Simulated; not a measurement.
# The cost of calculations on Si2PH6F

Si2PH6F (SMILES F[SiH2]P[SiH3]) has 10 atoms, and is taken here as neutral and with spin multiplicity 1. A run at the CCSD(T)/def2-TZVPP level (241 basis functions) needed 9.7 min, on 2 threads of an Arm Neoverse V1. Every run below took under ten minutes.

Neighbour distances: Si–P 2.24 to 2.25 Å, Si–F 1.60 Å, P–H 1.42 Å, Si–H 1.48 to 1.49 Å. Single points, computed with an electronic-structure code. Hardware for each run: 2 threads of an Arm Neoverse V1.

| Method | Basis | Energy (hartree) | Correlation energy (hartree) | HOMO–LUMO gap (eV) | Dipole (D) | Wall time | Notes |
| --- | --- | --- | --- | --- | --- | --- | --- |
| LDA | def2-TZVPP (241 functions) | −1019.66130 | – | 5.23 | – | 2.5 s |  |
| BLYP-D4 | def2-TZVPP (241 functions) | −1023.92097 | – | 5.39 | – | 3.7 s |  |
| B97M-V | def2-TZVPP (241 functions) | −1023.66289 | – | 5.92 | – | 19 s |  |
| r²SCAN-D4 | def2-TZVPP (241 functions) | −1023.81186 | – | 5.93 | 1.62 | 8.5 s | also forces |
| HSE06-D4 | def2-TZVPP (241 functions) | −1023.44027 | – | 6.56 | – | 6.5 s |  |
| LC-ωPBE | def2-TZVPP (241 functions) | −1023.59356 | – | 12.06 | – | 4.6 s |  |
| PBE0-D4 | def2-TZVPP (241 functions) | −1023.46559 | – | 7.33 | – | 6.0 s |  |
| PBE-QIDH | def2-TZVPP (241 functions) | −1023.19198 | – | – | – | 10 s | 16 frozen orbitals |
| MP2 | aug-cc-pVTZ (334 functions) | −1022.36610 | −0.67479 | – | – | 19 s | 16 frozen orbitals |
| RPA@PBE | def2-TZVPP (241 functions) | −1022.78112 | −1.15711 | – | – | 8.5 s | 16 frozen orbitals |
| CCSD(T) | def2-TZVPP (241 functions) | −1022.42617 | −0.73900 | – | – | 9.7 min | 16 frozen orbitals |

On like hardware and at like settings, PBE-QIDH/def2-TZVPP took about 4.1 times as long as LDA/def2-TZVPP, RPA@PBE/def2-TZVPP about 3.5 times and CCSD(T)/def2-TZVPP about 240 times. No ratio to LDA/def2-TZVPP is drawn for r²SCAN-D4/def2-TZVPP or MP2/aug-cc-pVTZ, since the runs differ in settings.

Neighbour distances at the start: Si–P 2.17 to 2.18 Å, Si–F 1.62 Å, P–H 1.41 Å, Si–H 1.42 to 1.54 Å. Geometry optimisations, computed with an electronic-structure code.

| Method | Basis | Energy (hartree) | Dipole (D) | Wall time | Hardware | Notes |
| --- | --- | --- | --- | --- | --- | --- |
| PBE-D4 | def2-SVP (98 functions) | −1022.91404 | 1.64 | 11 s | 2 threads, Arm Neoverse V1 |  |
| r²SCAN-D4 | 6-31G (60 functions) | −1023.54435 | 3.23 | 67 s | 1 thread, Intel Xeon 6975P-C (Granite Rapids) |  |
| PBE0 | STO-3G (38 functions) | −1011.34460 | 1.01 | 10 s | 1 thread, Arm Neoverse V1 | no search from other starts |

No ratio to PBE-D4/def2-SVP is drawn for r²SCAN-D4/6-31G or PBE0/STO-3G, since the runs differ in hardware and settings.

The CCSD(T)/def2-TZVPP run was launched with `dft run in.yaml --threads 2 --pin off --events-out ev --progress --plain --max-ram 4352MiB`.

Times are wall-clock times, each measured once on a host shared with other jobs, which makes it rough. The program was a development build of December 2026, and later builds may differ in speed. Unless noted, its times include a search for a lower state from other starts. The results hold for the settings shown, and need not be converged.
